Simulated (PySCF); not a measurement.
# C4H9BS at 2 levels of theory: results, times and hardware

C4H9BS (SMILES CC=CBSC) has 15 atoms, and is taken here as neutral and with spin multiplicity 1. A TDDFT calculation at the B3LYP/def2-SVPD level (199 basis functions) took 45 s in PySCF, on 1 thread of an Arm Neoverse N1. Every run below took under a minute.

Neighbour distances include: C–S 1.96 Å, B–S 1.78 Å, C–C 1.36 to 1.65 Å, B–C 1.43 Å. TDDFT calculation with polarisability and fields on a grid, computed with PySCF 2.14.0 (with in-house routines). Settings: def2-SVPD (199 functions); density fitting. B3LYP (5 singlets and 2 triplets) took 45 s on 1 thread of an Arm Neoverse N1. Result: lowest singlet excitation 4.51 eV, HOMO–LUMO gap 4.88 eV.

The geometry is the same as above. NMR calculation with field gradients and fields on a grid, run with PySCF 2.14.0 (with in-house routines). Settings: pcSseg-1 (154 functions); density fitting. PBE0 took 34 s on 1 thread of an Arm Neoverse N1. Result: mean C shielding 77.8 ppm, mean H shielding 26.20 ppm, HOMO–LUMO gap 5.30 eV.

Each time is the wall time of a single run on a shared host, where other jobs can slow it. Results belong to these settings; their convergence is not shown here.
